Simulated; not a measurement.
# The cost of calculations on C4H6BNS

C4H6BNS (SMILES Bc1nc(C)cs1) has 13 atoms, and is taken here as neutral and with spin multiplicity 1. A run at the CCSD(T)/def2-SVP level (132 basis functions) finished in 24 s, on 2 threads of an Intel Xeon Platinum 8488C (Sapphire Rapids).

Neighbour distances include: C–S 1.71 to 1.77 Å, C–N 1.32 to 1.36 Å, C–C 1.39 to 1.50 Å, B–C 1.53 Å. Single points, run with an electronic-structure code. Hardware for each run: 2 threads of an Intel Xeon Platinum 8488C (Sapphire Rapids).
- MP2 (def2-TZVPP, 312 functions; 11 frozen orbitals): 15 s; energy −632.82270 hartree, correlation energy −1.12257 hartree
- CCSD(T) (def2-SVP, 132 functions; 11 frozen orbitals): 24 s; energy −632.30033 hartree, correlation energy −1.00107 hartree

No cost ratio is given, since the runs differ in settings.

Another geometry was used too. Neighbour distances include: C–S 1.70 to 1.78 Å, C–N 1.30 to 1.34 Å, C–C 1.38 to 1.49 Å, B–C 1.53 Å. Single point, run with an electronic-structure code. Settings: def2-SVP (132 functions); no search from other starts. r²SCAN-D4 took 3.3 s on 2 threads of an Intel Xeon Platinum 8488C (Sapphire Rapids). Result: energy −633.34609 hartree, HOMO–LUMO gap 3.50 eV.

The CCSD(T)/def2-SVP run was launched with `dft run input.yaml --threads 2 --pin off --max-ram 5220MiB --events-out events.jsonl --progress --plain --runs-dir runs`.

Times are wall-clock times, each measured once on a host shared with other jobs, which makes it rough. The times of the program are those of a development build of December 2026. Unless noted, its times include a search for a lower state from other starts. The results hold for the settings shown, and need not be converged.
